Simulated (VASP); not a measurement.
# What PBE and r²SCAN cost for Ca

The system is a crystal of composition Ca. A relaxation of cell and atoms at the r²SCAN level (1 atom, 7×7×7 k mesh) took 3.9 min in VASP, with 1 MPI rank on an AMD EPYC (Zen 3). Every run below took under five minutes.

Starting cell: 1 atom, space group Pm-3m, edges of 3.630 Å, angles of 90°, 47.83 Å³ per atom. Relaxations of cell and atoms, run with VASP 6.6.1. Settings: no spin polarisation.

| Method | Basis | k mesh | Relaxed volume (Å³/atom) | Gap (eV) | Wall time | Hardware |
| --- | --- | --- | --- | --- | --- | --- |
| LDA | PAW (Ca_sv), 500 eV | 13×13×13 | 38.04 | none | 64 s | 1 MPI rank, AMD EPYC (Zen 5) |
| PBE | PAW (Ca_sv), 600 eV | 6×6×6 | 44.32 | none | 30 s | 1 MPI rank, AMD EPYC 7R43 (Zen 3) |
| r²SCAN | PAW (Ca_sv), 550 eV | 7×7×7 | 43.34 | none | 3.9 min | 1 MPI rank, AMD EPYC (Zen 3) |

No ratio to PBE is drawn for r²SCAN, since the runs differ in hardware and settings. The time of r²SCAN includes a first relaxation with PBE, which took 38 s.

Each step of the r²SCAN run was launched with `mpirun -np 1 vasp_std > vasp.out`.

Each time is the wall time of a single run on a host shared with other jobs, which makes it rough. Results belong to these settings; their convergence is not shown here.
